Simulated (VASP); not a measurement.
# The cost of calculations on GeBr3

The system is a crystal of composition GeBr3. A run at the r²SCAN level (8 atoms, 6×6×5 k mesh) finished in 27 min in VASP, with 1 MPI rank on an Intel Xeon.

Cell: 8 atoms, space group C2/m, edges of 6.550, 6.606 and 6.538 Å, angles of 80.7°, 71° and 60.3°, 29.04 Å³ per atom. Single point with forces and stress, run with VASP 6.6.1. Settings: plane waves to 550 eV with PAW (Br, Ge_d); a 6×6×5 k mesh; no spin polarisation. r²SCAN took 27 min with 1 MPI rank on an Intel Xeon. Result: no gap, pressure 0.8 GPa, largest force 0.252 eV/Å.

The time of r²SCAN includes a first step with PBE, which took 7.5 min.

Another cell: 8 atoms, space group C2/m, edges of 5.861, 5.861 and 5.793 Å, angles of 80.3°, 80.3° and 119.7°, 20.34 Å³ per atom. Single point with forces, stress and fields on a grid, run with VASP 6.6.1. Settings: plane waves to 500 eV with PAW (Br, Ge_d); a 4×4×4 k mesh; no spin polarisation. PBE took 2.2 min with 1 MPI rank on an AMD EPYC (Zen 5). Result: no gap, pressure 20.0 GPa, largest force 0.010 eV/Å.

Each step of the r²SCAN run was launched with `mpirun -np 1 vasp_std > vasp.out`.

Each time is the wall time of a single run on a shared host, where other jobs can slow it. Results belong to these settings; their convergence is not shown here.
